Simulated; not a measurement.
# GaBNH5: results and run times by method

GaBNH5 has 8 atoms, and is taken here as neutral and with spin multiplicity 1. A run at the CCSD(T)/def2-TZVPP level (180 basis functions) needed 50 s, on 2 threads of an Arm Neoverse V1. Every run below took under a minute.

Neighbour distances: Ga–N 1.82 Å, Ga–B 2.04 Å, N–H 1.01 Å, B–H 1.21 Å. Single points, computed with an electronic-structure code. Settings: def2-TZVPP (180 functions). Each one ran with 2 threads of an Arm Neoverse V1.
- PBE-D4: 1.8 s; energy −2007.09243 hartree
- r²SCAN-D4: 3.9 s; energy −2007.43204 hartree
- B3LYP-D4: 2.7 s; energy −2007.56480 hartree
- PBE0-D4: 2.6 s; energy −2007.13963 hartree, HOMO–LUMO gap 6.32 eV
- ωB97M-V: 8.5 s; energy −2007.34071 hartree
- CCSD(T) (11 frozen orbitals): 50 s; energy −2005.92127 hartree, correlation energy −0.61299 hartree

With matching settings and hardware, r²SCAN-D4 took about 2.1 times as long as PBE-D4, ωB97M-V about 4.7 times and CCSD(T) about 28 times.

The CCSD(T) run was launched with `dft run in.yaml --threads 2 --pin off --events-out ev --progress --plain --max-ram 4352MiB`.

Each time is the wall time of a single run on a shared host, where other jobs can slow it. The program was a development build of December 2026, and later builds may differ in speed. Unless noted, its times include a search for a lower state from other starts. Results belong to these settings; their convergence is not shown here.
